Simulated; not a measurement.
# BSiNH6Se at 2 levels of theory: results, times and hardware

BSiNH6Se (SMILES [SiH3][NH2+][BH-]=[Se]) has 10 atoms, and is taken here as neutral and with spin multiplicity 1. A run at the r²SCAN-D4/def2-SVP level (108 basis functions) needed 1.6 s, on 2 threads of an Intel Xeon at 2.7 GHz. Every run below took under ten seconds.

Neighbour distances include: B–Se 1.80 Å, Si–N 1.83 Å, B–N 1.60 Å, Si–H 1.45 to 1.46 Å. Single points, computed with an electronic-structure code. Each one ran with 2 threads of an Intel Xeon at 2.7 GHz.

| Method | Basis | Energy (hartree) | Wall time | Notes |
| --- | --- | --- | --- | --- |
| r²SCAN-D4 | def2-SVP (108 functions) | −2773.75954 | 1.6 s | no search from other starts |
| HF | STO-3G (43 functions) | −2740.79227 | 0.27 s |  |

No ratio is drawn from the two times, since the runs differ in settings.

The r²SCAN-D4/def2-SVP run was launched with `dft run input.yaml --threads 2 --pin off --max-ram 4350MiB --events-out events.jsonl --progress --plain --runs-dir runs`.

Each time is the wall time of a single run on a host shared with other jobs, which makes it rough. The times of the program are those of a development build of December 2026. Unless noted, its times include a search for a lower state from other starts. The results hold for the settings shown, and need not be converged.
